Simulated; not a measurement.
How long does PBE0 take for C2H6BNS?

C2H6BNS (SMILES BC(=N)CS) has 11 atoms, and is taken here as neutral and with spin multiplicity 1. A geometry optimisation at the PBE0-D4/def2-SVP level (104 basis functions) finished in 2.2 min, on 2 threads of an Intel Xeon Platinum 8488C (Sapphire Rapids). Every run below took under five minutes.

Neighbour distances at the start include: C–S 1.84 Å, C–N 1.27 Å, C–C 1.57 Å, B–C 1.50 Å. Geometry optimisation, run with an electronic-structure code. Settings: def2-SVP (104 functions). PBE0-D4 took 2.2 min on 2 threads of an Intel Xeon Platinum 8488C (Sapphire Rapids). Result: energy −556.99745 hartree, dipole 4.64 D.

Neighbour distances at the start include: C–S 1.84 Å, C–N 1.27 Å, C–C 1.57 Å, B–C 1.50 Å. Geometry optimisation, run with an electronic-structure code. Settings: def2-SVP (104 functions). PBE-D4 took 50 s on 4 threads of an Arm Neoverse V1. Result: energy −556.94679 hartree, dipole 4.64 D.

The PBE0-D4 run was launched with:
    dft run input.yaml --threads 2 --pin off --max-ram 3072MiB --backend cpu --events-out ev --progress --plain --runs-dir out

Times are wall-clock times, each measured once on a shared host, where other jobs can slow it. The program was a development build of December 2026, and later builds may differ in speed. Unless noted, its times include a search for a lower state from other starts. The results hold for the settings shown, and need not be converged.
